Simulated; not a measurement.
# C4H4Li: results and run times by method

C4H4Li (SMILES [Li][C]=CC=C) has 9 atoms, and is taken here as neutral and with spin multiplicity 2. A run at the r²SCAN-D4/def2-SVP level (85 basis functions) finished in 3.6 s, on 2 threads of an Intel Xeon at 2.7 GHz. Every run below took under ten seconds.

Neighbour distances: C–C 1.32 to 1.46 Å, Li–C 1.84 Å, C–H 1.08 to 1.10 Å. Single points, computed with an electronic-structure code. Settings: unrestricted. Hardware for each run: 2 threads of an Intel Xeon at 2.7 GHz.

| Method | Basis | Energy (hartree) | Wall time | Notes |
| --- | --- | --- | --- | --- |
| r²SCAN-D4 | def2-SVP (85 functions) | −162.01010 | 3.6 s | no search from other starts |
| HF | STO-3G (29 functions) | −159.14767 | 0.84 s |  |

No ratio is drawn from the two times, since the runs differ in settings. ⟨S²⟩ of the unrestricted determinant reaches 1.51, against 0.75 for a pure spin state.

The r²SCAN-D4/def2-SVP run was launched with `dft run input.yaml --threads 2 --pin off --max-ram 4350MiB --events-out events.jsonl --progress --plain --runs-dir runs`.

Times are wall-clock times, each measured once on a shared host, where other jobs can slow it. The program was a development build of December 2026, and later builds may differ in speed. Unless noted, its times include a search for a lower state from other starts. Results belong to these settings; their convergence is not shown here.
